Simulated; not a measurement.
PH3S at 8 levels of theory: results, times and hardware

PH3S has 5 atoms, and is taken here with a charge of +1 and with spin multiplicity 2. A run at the CCSD(T)/def2-TZVPP level (126 basis functions) took 19 s, on 2 threads of an Arm Neoverse V1. Every run below took under a minute.

Neighbour distances: P–S 2.12 Å, S–H 1.34 Å, P–H 1.42 Å. Single points, run with an electronic-structure code. Settings: unrestricted. Each one ran with 2 threads of an Arm Neoverse V1.

Method     Basis                       Energy (hartree)  Correlation energy (hartree)  Wall time  Notes
PBE-D4     def2-TZVPP (126 functions)  −740.68853        –                             4.0 s
r²SCAN-D4  def2-TZVPP (126 functions)  −740.96067        –                             12 s
B3LYP-D4   def2-TZVPP (126 functions)  −741.05919        –                             7.5 s
PBE0-D4    def2-TZVPP (126 functions)  −740.74602        –                             8.0 s
ωB97M-V    def2-TZVPP (126 functions)  −740.95813        –                             21 s
B2PLYP     def2-TZVPP (126 functions)  −740.75867        –                             12 s       10 frozen orbitals
MP2        def2-QZVPP (230 functions)  −740.06441        −0.32124                      15 s       10 frozen orbitals
CCSD(T)    def2-TZVPP (126 functions)  −740.07797        −0.35642                      19 s       10 frozen orbitals

No ratio to PBE-D4/def2-TZVPP is drawn for the higher levels, because of different settings or searches for a lower state.

The CCSD(T)/def2-TZVPP run was launched with:
    dft run in.yaml --threads 2 --pin off --events-out ev --progress --plain --max-ram 4352MiB

Each time is the wall time of a single run on a shared host, where other jobs can slow it. The program was a development build of December 2026, and later builds may differ in speed. Unless noted, its times include a search for a lower state from other starts. Results belong to these settings; their convergence is not shown here.
